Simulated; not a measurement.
# Timings for BGeHSF: HF and r²SCAN

BGeHSF (SMILES [F][Ge]1[BH][S]1) has 5 atoms, and is taken here as neutral and with spin multiplicity 2. A run at the r²SCAN-D4/def2-SVP level (83 basis functions) took 2.4 s, on 1 thread of an Intel Xeon 6975P-C (Granite Rapids). Every run below took under ten seconds.

Neighbour distances include: Ge–S 2.48 Å, Ge–F 1.84 Å, B–Ge 2.29 Å, B–S 1.67 Å. Single points, computed with an electronic-structure code. Settings: unrestricted. Each one ran with 1 thread of an Intel Xeon 6975P-C (Granite Rapids).
- r²SCAN-D4 (def2-SVP, 83 functions; no search from other starts): 2.4 s; energy −2599.94394 hartree
- HF (STO-3G, 38 functions): 0.54 s; energy −2567.86837 hartree

No cost ratio is given, since the runs differ in settings.

The r²SCAN-D4/def2-SVP run was launched with `dft run input.yaml --threads 1 --pin off --max-ram 2610MiB --events-out events.jsonl --progress --plain --runs-dir runs`.

Times are wall-clock times, each measured once on a host shared with other jobs, which makes it rough. The program was a development build of December 2026, and later builds may differ in speed. Unless noted, its times include a search for a lower state from other starts. The results hold for the settings shown, and need not be converged.
